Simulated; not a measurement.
# Timings for SiNH6O: PBE and B3LYP

SiNH6O has 9 atoms, and is taken here as neutral and with spin multiplicity 2. A geometry optimisation at the B3LYP-D4/6-31G* level (61 basis functions) finished in 83 s, on 1 thread of an Arm Neoverse V1. Every run below took under five minutes.

Neighbour distances at the start: Si–O 1.67 Å, Si–H 1.49 to 1.50 Å, O–H 0.97 Å, N–H 1.02 to 1.04 Å. No bond of normal length joins SiH3O and NH3, which come within 2.66 Å. Geometry optimisation, computed with an electronic-structure code. Settings: 6-31G* (61 functions); unrestricted. B3LYP-D4 took 83 s on 1 thread of an Arm Neoverse V1. Result: energy −423.04933 hartree, dipole 1.83 D.

Neighbour distances at the start: Si–O 1.68 Å, Si–H 1.50 to 1.51 Å, O–H 0.97 Å, N–H 1.03 Å. No bond of normal length joins NH3 and SiH3O, which come within 2.72 Å. Geometry optimisation, computed with an electronic-structure code. Settings: def2-mTZVP (83 functions); unrestricted. PBE-D4 took 30 s on 2 threads of an Intel Xeon Platinum 8581C (Emerald Rapids). Result: energy −422.80112 hartree, dipole 2.35 D.

The B3LYP-D4/6-31G* run was launched with `dft run input.yaml --threads 1 --pin off --max-ram 2048MiB --backend cpu --events-out ev --progress --plain --runs-dir out`.

Times are wall-clock times, each measured once on a shared host, where other jobs can slow it. The times of the program are those of a development build of December 2026. Unless noted, its times include a search for a lower state from other starts. The results hold for the settings shown, and need not be converged.
